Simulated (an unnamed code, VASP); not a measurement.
# YAgS2: results and run times by method

The system is a crystal of composition YAgS2. A relaxation of cell and atoms at the r²SCAN+rVV10 level (8 atoms, 6×4×4 k mesh) took 3.2 min in the unnamed code, on 4 threads of an Intel Xeon at 2.5 GHz (Skylake/Cascade Lake).

Starting cell: 8 atoms, space group Pmmn, edges of 4.002, 5.276 and 7.666 Å, angles of 90°, 20.23 Å³ per atom. Relaxation of cell and atoms, run with the unnamed code. Settings: plane waves to 500 eV with PAW; a 6×4×4 k mesh; no spin polarisation. r²SCAN+rVV10 took 3.2 min on 4 threads of an Intel Xeon at 2.5 GHz (Skylake/Cascade Lake). Result: relaxed volume 21.13 Å³/atom, gap 1.75 eV.

The cell is the same as at the start above. Single point with forces and stress, computed with VASP 6.6.1. Settings: plane waves to 500 eV with PAW (Ag, S, Y_sv); a 6×4×4 k mesh; no spin polarisation; PBEsol. Result: gap 1.50 eV, pressure −0.1 GPa, largest force 0.006 eV/Å.

The r²SCAN+rVV10 run was launched with `dft run input.yaml --threads 4 --pin off --max-ram 4608MiB --backend cpu --events-out ev --progress --plain --runs-dir out`.

Times are wall-clock times, each measured once on a host shared with other jobs, which makes it rough. The unnamed code was a development build of December 2026, and later builds may differ in speed. Gaps are read on the k mesh, which can miss the band edges. Results belong to these settings; their convergence is not shown here.
